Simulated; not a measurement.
# How long does PBE0 take for Cd9H24Se9?

Cd9H24Se9 has 42 atoms, and is taken here with a charge of +1 and with spin multiplicity 2. A run at the PBE0-D4/def2-TZVP level (936 basis functions) took 29 s, on one NVIDIA H100 GPU and 11 threads of an AMD EPYC 7R13 (Zen 3). Every run below took under a minute.

Neighbour distances: Cd–Se 2.73 to 3.18 Å, Cd–H 1.68 to 1.69 Å, Se–H 1.47 Å. Single points, computed with an electronic-structure code. Settings: def2-TZVP (936 functions); unrestricted; no search from other starts; density fitting; core potential. Each run used one NVIDIA H100 GPU and 11 threads of an AMD EPYC 7R13 (Zen 3).
- PBE-D4 (started from an earlier run): 17 s; energy −23134.97738 hartree
- PBE0-D4: 29 s; energy −23135.58369 hartree

No ratio is drawn from the two times, since the runs differ in settings.

The PBE0-D4 run was launched with `dft run in.yaml --threads 11 --pin off --events-out ev --progress --plain --max-ram 174080MiB --backend cuda --devices 0, --max-vram 75GiB`.

Each time is the wall time of a single run on a shared host, where other jobs can slow it. The program was a development build of December 2026, and later builds may differ in speed. The results hold for the settings shown, and need not be converged.
